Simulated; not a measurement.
# What HF and r²SCAN cost for BSi2H2OCl

BSi2H2OCl has 7 atoms, and is taken here as neutral and with spin multiplicity 1. A run at the r²SCAN-D4/def2-SVP level (92 basis functions) finished in 2.6 s, on 1 thread of an Arm Neoverse V1. Every run below took under ten seconds.

Neighbour distances include: Si–Cl 2.11 Å, Si–Si 2.30 Å, B–Si 1.96 Å, B–O 1.19 Å. Single points, run with an electronic-structure code. Each one ran with 1 thread of an Arm Neoverse V1.
- r²SCAN-D4 (def2-SVP, 92 functions; no search from other starts): 2.6 s; energy −1139.94236 hartree
- HF (STO-3G, 39 functions): 0.22 s; energy −1125.21723 hartree

No cost ratio is given, since the runs differ in settings.

The r²SCAN-D4/def2-SVP run was launched with `dft run input.yaml --threads 1 --pin off --max-ram 2610MiB --events-out events.jsonl --progress --plain --runs-dir runs`.

Times are wall-clock times, each measured once on a host shared with other jobs, which makes it rough. The program was a development build of December 2026, and later builds may differ in speed. Unless noted, its times include a search for a lower state from other starts. Results belong to these settings; their convergence is not shown here.
